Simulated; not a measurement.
# How long does PBE0 take for C2H3Sb?

C2H3Sb (SMILES C[C]#[Sb]) has 6 atoms, and is taken here as neutral and with spin multiplicity 3, which need not be its ground state. A run at the PBE0/def2-TZVPD level (157 basis functions) finished in 85 s, on 1 thread of an Intel Xeon 6975P-C (Granite Rapids).

Neighbour distances: C–Sb 1.87 Å, C–C 1.45 Å, C–H 1.11 Å. Single point, run with an electronic-structure code. Settings: def2-TZVPD (157 functions); unrestricted; core potential. PBE0 took 85 s on 1 thread of an Intel Xeon 6975P-C (Granite Rapids). Result: energy −318.05338 hartree.

Another geometry was used too. Neighbour distances: C–Sb 1.87 Å, C–C 1.45 Å, C–H 1.09 Å. Single point, computed with an electronic-structure code. Settings: def2-SVP (69 functions); unrestricted; no search from other starts; core potential. r²SCAN-D4 took 1.9 s on 1 thread of an Intel Xeon 6975P-C (Granite Rapids). Result: energy −318.09460 hartree.

The PBE0/def2-TZVPD run was launched with `dft run input.yaml --threads 1 --pin off --max-ram 2610MiB --events-out events.jsonl --progress --plain --runs-dir runs`.

Times are wall-clock times, each measured once on a shared host, where other jobs can slow it. The times of the program are those of a development build of December 2026. Unless noted, its times include a search for a lower state from other starts. The results hold for the settings shown, and need not be converged.
